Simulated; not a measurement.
# C6H4BrNO at 3 levels of theory: results, times and hardware

C6H4BrNO (SMILES O=Cc1cc(Br)ccn1) has 13 atoms, and is taken here as neutral and with spin multiplicity 1. A run at the CCSD(T)/def2-SVP level (164 basis functions) finished in 4.0 min, on 2 threads of an Intel Xeon at 2.5 GHz (Skylake/Cascade Lake). Every run below took under five minutes.

Neighbour distances include: C–Br 1.90 Å, C–O 1.22 Å, C–N 1.34 to 1.35 Å, C–C 1.40 to 1.50 Å. Single points, computed with an electronic-structure code. Each run used 2 threads of an Intel Xeon at 2.5 GHz (Skylake/Cascade Lake).
- MP2 (def2-TZVPP, 352 functions; 17 frozen orbitals): 67 s; energy −2933.01200 hartree, correlation energy −1.63234 hartree
- CCSD(T) (def2-SVP, 164 functions; 17 frozen orbitals): 4.0 min; energy −2932.08490 hartree, correlation energy −1.42597 hartree

No cost ratio is given, since the runs differ in settings.

Another geometry was used too. Neighbour distances include: C–Br 1.90 Å, C–O 1.20 Å, C–N 1.31 to 1.33 Å, C–C 1.38 to 1.49 Å. Single point, run with an electronic-structure code. Settings: def2-SVP (164 functions); no search from other starts. r²SCAN-D4 took 8.7 s on 2 threads of an Intel Xeon at 2.5 GHz (Skylake/Cascade Lake). Result: energy −2934.37354 hartree, HOMO–LUMO gap 3.12 eV.

The CCSD(T)/def2-SVP run was launched with `dft run input.yaml --threads 2 --pin off --max-ram 5220MiB --events-out events.jsonl --progress --plain --runs-dir runs`.

Times are wall-clock times, each measured once on a host shared with other jobs, which makes it rough. The times of the program are those of a development build of December 2026. Unless noted, its times include a search for a lower state from other starts. The results hold for the settings shown, and need not be converged.
